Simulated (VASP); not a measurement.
# How long does HSE06 take for SnGe2Cl6?

The system is a crystal of composition SnGe2Cl6. A run at the HSE06 level (9 atoms, 2×2×2 k mesh) needed 6.7 min in VASP, with 1 MPI rank on an Intel Xeon. Every run below took under ten minutes.

Cell: 9 atoms, space group Fm-3m, edges of 6.931 Å, angles of 60°, 26.16 Å³ per atom. Single points with forces and stress, run with VASP 6.6.1. Settings: no spin polarisation. Hardware for each run: 1 MPI rank on an Intel Xeon.

| Method | Basis | k mesh | Gap (eV) | Pressure (GPa) | Largest force (eV/Å) | Wall time | Notes |
| --- | --- | --- | --- | --- | --- | --- | --- |
| PBE | PAW (Cl, Ge_d, Sn_d), 500 eV | 6×6×6 | none | 3.3 | 1.537 | 3.7 min |  |
| HSE06 | PAW (Cl, Ge_d, Sn_d), 410 eV | 2×2×2 | none | 1.6 | 1.238 | 6.7 min | PRECFOCK = Fast |

No ratio is drawn from the two times, since the runs differ in settings. The forces show that the atoms are well away from equilibrium. The time of HSE06 includes a first step with PBE, which took 27 s.

Each step of the HSE06 run was launched with `mpirun -np 1 vasp_std > vasp.out`.

Each time is the wall time of a single run on a host shared with other jobs, which makes it rough. The 2×2×2 mesh is coarse, and a denser one would cost more. The results hold for the settings shown, and need not be converged.
